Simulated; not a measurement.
# How long does r²SCAN take for CH3NSi?

CH3NSi (SMILES [NH2+]=C=[SiH]) has 6 atoms, and is taken here with a charge of +1 and with spin multiplicity 2. A run at the r²SCAN-D4/def2-SVP level (61 basis functions) needed 5.7 s, on 1 thread of an AMD EPYC (Zen 3). Every run below took under ten seconds.

Neighbour distances: Si–C 1.75 Å, C–N 1.31 Å, Si–H 1.45 Å, N–H 1.01 Å. Single points, computed with an electronic-structure code. Settings: unrestricted. Each one ran with 1 thread of an AMD EPYC (Zen 3).

| Method | Basis | Energy (hartree) | Wall time | Notes |
| --- | --- | --- | --- | --- |
| r²SCAN-D4 | def2-SVP (61 functions) | −383.48521 | 5.7 s | no search from other starts |
| HF | STO-3G (22 functions) | −378.13524 | 1.3 s |  |

No ratio is drawn from the two times, since the runs differ in settings. ⟨S²⟩ of the unrestricted determinant reaches 1.42, against 0.75 for a pure spin state.

The r²SCAN-D4/def2-SVP run was launched with `dft run input.yaml --threads 1 --pin off --max-ram 2610MiB --events-out events.jsonl --progress --plain --runs-dir runs`.

Each time is the wall time of a single run on a shared host, where other jobs can slow it. The program was a development build of December 2026, and later builds may differ in speed. Unless noted, its times include a search for a lower state from other starts. The results hold for the settings shown, and need not be converged.
